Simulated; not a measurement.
The cost of calculations on C3H11NO3Zr

C3H11NO3Zr (SMILES CC(C)[NH][Zr]([OH])([OH])[OH]) has 19 atoms, and is taken here as neutral and with spin multiplicity 1. A run at the CCSD(T)/def2-TZVPP level (427 basis functions) took 31 s, on one NVIDIA H100 GPU and 4 threads of an AMD EPYC 7R13 (Zen 3). Every run below took under a minute.

Neighbour distances include: Zr–O 1.93 to 1.94 Å, Zr–N 2.04 Å, C–N 1.45 Å, C–C 1.52 Å. Single points, computed with an electronic-structure code. Settings: core potential. Hardware for each run: one NVIDIA H100 GPU and 4 threads of an AMD EPYC 7R13 (Zen 3).

Method      Basis                       Energy (hartree)  Correlation energy (hartree)  HOMO–LUMO gap (eV)  Dipole (D)  Wall time  Notes
BLYP-D4     def2-TZVPP (427 functions)  −448.72254        –                             4.29                –           2.6 s
revPBE-D4   def2-TZVPP (427 functions)  −448.79033        –                             4.37                –           3.9 s
B97M-V      def2-TZVPP (427 functions)  −448.77552        –                             4.81                –           4.6 s
r²SCAN-D4   def2-TZVPP (427 functions)  −448.65595        –                             4.94                0.43        3.8 s      also forces
HSE06-D4    def2-TZVPP (427 functions)  −448.36315        –                             5.65                –           3.6 s
PBE0-D4     def2-TZVPP (427 functions)  −448.38589        –                             6.39                –           3.9 s
r²SCAN0-D4  def2-TZVPP (427 functions)  −448.56159        –                             6.90                –           4.8 s
B2PLYP      def2-TZVPP (427 functions)  −448.45688        –                             –                   –           4.1 s      7 frozen orbitals
MP2         def2-QZVPP (810 functions)  −448.00319        −1.98615                      –                   –           8.0 s      7 frozen orbitals
RPA@PBE     def2-TZVPP (427 functions)  −448.73133        −2.84734                      –                   –           8.5 s      7 frozen orbitals
CCSD(T)     def2-TZVPP (427 functions)  −447.92972        −1.93596                      –                   –           31 s       7 frozen orbitals

No ratio to BLYP-D4/def2-TZVPP is drawn for the higher levels, because of different settings or a GPU on a shared host.

The CCSD(T)/def2-TZVPP run was launched with:
    dft run in.yaml --threads 4 --pin off --events-out ev --progress --plain --max-ram 66560MiB --backend cuda --devices 0, --max-vram 37GiB

Each time is the wall time of a single run on a host shared with other jobs, which makes it rough. Other jobs may have used the GPU too. The times of the program are those of a development build of December 2026. Unless noted, its times include a search for a lower state from other starts. Results belong to these settings; their convergence is not shown here.
